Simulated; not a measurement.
Timings for C4H8SSe: HF and r²SCAN

C4H8SSe (SMILES CSC1C[Se]C1) has 14 atoms, and is taken here as neutral and with spin multiplicity 1. A run at the r²SCAN-D4/def2-SVP level (146 basis functions) finished in 2.3 s, on 4 threads of an Arm Neoverse V1. Every run below took under ten seconds.

Neighbour distances: C–Se 1.99 Å, C–S 1.82 Å, C–C 1.53 Å, C–H 1.08 to 1.09 Å. Single points, run with an electronic-structure code. Hardware for each run: 4 threads of an Arm Neoverse V1.

Method     Basis                     Energy (hartree)  Wall time  Notes
r²SCAN-D4  def2-SVP (146 functions)  −2956.29485       2.3 s      no search from other starts
HF         STO-3G (55 functions)     −2921.01430       0.28 s

No cost ratio is given, since the runs differ in settings.

The r²SCAN-D4/def2-SVP run was launched with:
    dft run input.yaml --threads 4 --pin off --max-ram 7830MiB --events-out events.jsonl --progress --plain --runs-dir runs

Times are wall-clock times, each measured once on a shared host, where other jobs can slow it. The times of the program are those of a development build of December 2026. Unless noted, its times include a search for a lower state from other starts. The results hold for the settings shown, and need not be converged.
